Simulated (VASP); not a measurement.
W3Si at 2 levels of theory: results, times and hardware

The system is a crystal of composition W3Si. A relaxation of cell and atoms at the r²SCAN level (4 atoms, 12×12×12 k mesh) needed 33 min in VASP, with 1 MPI rank on a virtual AMD Turin.

Starting cell: 4 atoms, space group Im-3m, edges of 4.514 Å, angles of 109.5°, 17.70 Å³ per atom. Relaxations of cell and atoms, run with VASP 6.6.1. Settings: plane waves to 600 eV with PAW (Si, W_sv); a 12×12×12 k mesh; no spin polarisation.

Method  Relaxed volume (Å³/atom)  Gap (eV)  Wall time  Hardware
PBE     17.69                     none      2.4 min    1 MPI rank, Intel Xeon 6975P-C (Granite Rapids)
r²SCAN  17.42                     none      33 min     1 MPI rank, virtual AMD Turin

No cost ratio is given, since the runs differ in hardware and settings. The cell relaxes to 17.42 Å³ per atom with r²SCAN, against 17.69 with PBE. The time of r²SCAN includes a first step with PBE, which took 2.7 min. A busy host probably lengthened the run of r²SCAN.

Each step of the r²SCAN run was launched with:
    mpirun -np 1 vasp_std > vasp.out

Each time is the wall time of a single run on a host shared with other jobs, which makes it rough. The results hold for the settings shown, and need not be converged.
